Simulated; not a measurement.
# What HF and r²SCAN cost for CH2F3InSi

CH2F3InSi has 8 atoms, and is taken here as neutral and with spin multiplicity 1. A run at the r²SCAN-D4/def2-SVP level (110 basis functions) finished in 2.4 s, on 2 threads of an Intel Xeon Platinum 8259CL (Cascade Lake). Every run below took under ten seconds.

Neighbour distances include: In–Si 2.82 Å, In–F 2.39 Å, Si–F 1.64 to 1.90 Å, Si–C 1.96 Å. Single points, run with an electronic-structure code. Hardware for each run: 2 threads of an Intel Xeon Platinum 8259CL (Cascade Lake).

| Method | Basis | Energy (hartree) | HOMO–LUMO gap (eV) | Wall time | Notes |
| --- | --- | --- | --- | --- | --- |
| r²SCAN-D4 | def2-SVP (110 functions) | −818.09920 | 2.96 | 2.4 s | no search from other starts; core potential |
| HF | STO-3G (58 functions) | −6301.14874 | – | 1.1 s |  |

No ratio is drawn from the two times, since the runs differ in settings.

The r²SCAN-D4/def2-SVP run was launched with `dft run input.yaml --threads 2 --pin off --max-ram 4350MiB --events-out events.jsonl --progress --plain --runs-dir runs`.

Times are wall-clock times, each measured once on a shared host, where other jobs can slow it. The times of the program are those of a development build of December 2026. Unless noted, its times include a search for a lower state from other starts. The results hold for the settings shown, and need not be converged.
